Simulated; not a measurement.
# The cost of calculations on As7

As7 has 7 atoms, and is taken here with a charge of −1 and with spin multiplicity 1. A run at the MP2/def2-SVPD level (266 basis functions) took 14 s, on 4 threads of an AMD EPYC 9B45 (Zen 5), building on an earlier run.

Neighbour distances: As–As 2.41 to 2.51 Å. Single points, computed with an electronic-structure code. Settings: no search from other starts; started from an earlier run. Hardware for each run: 4 threads of an AMD EPYC 9B45 (Zen 5).
- BLYP-D4 (def2-SVP, 224 functions): 2.4 s; energy −15649.83067 hartree, HOMO–LUMO gap 1.08 eV
- PBE-D4 (def2-SVP, 224 functions; also forces): 2.9 s; energy −15647.15924 hartree, HOMO–LUMO gap 1.12 eV
- r²SCAN-D4 (def2-SVP, 224 functions): 4.6 s; energy −15649.44594 hartree, HOMO–LUMO gap 1.24 eV
- PBE0-D4 (def2-SVP, 224 functions): 8.0 s; energy −15647.58670 hartree, HOMO–LUMO gap 2.53 eV
- r²SCANh-D4 (def2-SVP, 224 functions): 9.5 s; energy −15649.39961 hartree, HOMO–LUMO gap 1.78 eV
- MP2 (def2-SVPD, 266 functions; 63 frozen orbitals): 14 s; energy −15639.31627 hartree, correlation energy −1.68594 hartree

No ratio to PBE-D4/def2-SVP is drawn for the higher levels, since the runs differ in settings. The highest filled level lies above zero in at least one run, where the extra charge is then held only by the finite basis.

The MP2/def2-SVPD run was launched with `dft run in.yaml --threads 4 --pin off --events-out ev --progress --plain --max-ram 4787MiB`.

Each time is the wall time of a single run on a host shared with other jobs, which makes it rough. The program was a development build of December 2026, and later builds may differ in speed. Results belong to these settings; their convergence is not shown here.
